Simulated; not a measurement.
How long does full CI take for ScB?

ScB has 2 atoms, and is taken here with a charge of +1 and with spin multiplicity 2. A run at the full CI/def2-SVP level (45 basis functions) needed 2.0 min, on 1 thread of an Arm Neoverse V1. Every run below took under five minutes.

Neighbour distances: Sc–B 2.13 Å. Single points, computed with an electronic-structure code. Settings: def2-SVP (45 functions). Each one ran with 1 thread of an Arm Neoverse V1.

Method   Energy (hartree)  Correlation energy (hartree)  Wall time  Notes
PBE      −784.72475        –                             24 s       unrestricted
r²SCAN   −784.94104        –                             80 s       unrestricted; also forces
HF       −783.94143        –                             8.5 s      unrestricted
B3LYP    −785.00025        –                             29 s       unrestricted
r²SCAN0  −784.92119        –                             55 s       unrestricted
ωB97M-V  −784.91788        –                             2.4 min    unrestricted; also forces
B2PLYP   −784.71407        –                             41 s       10 frozen orbitals; unrestricted
RPA@PBE  −784.10830        −0.21521                      28 s       10 frozen orbitals; unrestricted
full CI  −784.03612        –                             2.0 min    10 frozen orbitals; restricted open-shell

No ratio to PBE is drawn for the higher levels, because of different settings or searches for a lower state. ⟨S²⟩ of the unrestricted determinant reaches 1.78, against 0.75 for a pure spin state.

Another geometry was used too. Neighbour distances: Sc–B 2.25 Å. Single points, run with an electronic-structure code. Each one ran with 1 thread of an Arm Neoverse V1.

Method          Basis                      Energy (hartree)  Wall time  Notes
PBE             def2-TZVPP (95 functions)  −784.84741        61 s       unrestricted
SC-NEVPT2(5,4)  6-31G (38 functions)       −784.02567        1.4 s      frozen core; restricted open-shell; no search from other starts; also forces

No ratio is drawn from the two times, since the runs differ in settings. ⟨S²⟩ of the unrestricted determinant reaches 1.76, against 0.75 for a pure spin state.

The full CI/def2-SVP run was launched with:
    dft run in.yaml --threads 1 --pin off --events-out ev --progress --plain --max-ram 2393MiB

Each time is the wall time of a single run on a host shared with other jobs, which makes it rough. The program was a development build of December 2026, and later builds may differ in speed. Unless noted, its times include a search for a lower state from other starts. Results belong to these settings; their convergence is not shown here.
